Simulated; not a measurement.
# Timings for C3H2BrClN2: r²SCAN, CCSD(T) and more

C3H2BrClN2 (SMILES Clc1nc[nH]c1Br) has 9 atoms, and is taken here as neutral and with spin multiplicity 1. A run at the CCSD(T)/def2-SVP level (130 basis functions) took 27 s, on 2 threads of an Intel Xeon at 2.7 GHz. Every run below took under a minute.

Neighbour distances include: C–Br 1.85 Å, C–Cl 1.71 Å, C–N 1.31 to 1.37 Å, C–C 1.38 Å. Single points, computed with an electronic-structure code. Each one ran with 2 threads of an Intel Xeon at 2.7 GHz.

| Method | Basis | Energy (hartree) | Correlation energy (hartree) | Wall time | Notes |
| --- | --- | --- | --- | --- | --- |
| MP2 | def2-TZVPP (273 functions) | −3256.98709 | −1.33477 | 13 s | 19 frozen orbitals |
| CCSD(T) | def2-SVP (130 functions) | −3256.06417 | −1.14098 | 27 s | 19 frozen orbitals |

No ratio is drawn from the two times, since the runs differ in settings.

Another geometry was used too. Neighbour distances include: C–Br 1.86 Å, C–Cl 1.70 Å, C–N 1.30 to 1.37 Å, C–C 1.37 Å. Single point, run with an electronic-structure code. Settings: def2-SVP (130 functions); no search from other starts. r²SCAN-D4 took 6.3 s on 2 threads of an AMD EPYC (Zen 3). Result: energy −3258.59067 hartree, HOMO–LUMO gap 4.96 eV.

The CCSD(T)/def2-SVP run was launched with `dft run input.yaml --threads 2 --pin off --max-ram 4350MiB --events-out events.jsonl --progress --plain --runs-dir runs`.

Each time is the wall time of a single run on a shared host, where other jobs can slow it. The program was a development build of December 2026, and later builds may differ in speed. Unless noted, its times include a search for a lower state from other starts. Results belong to these settings; their convergence is not shown here.
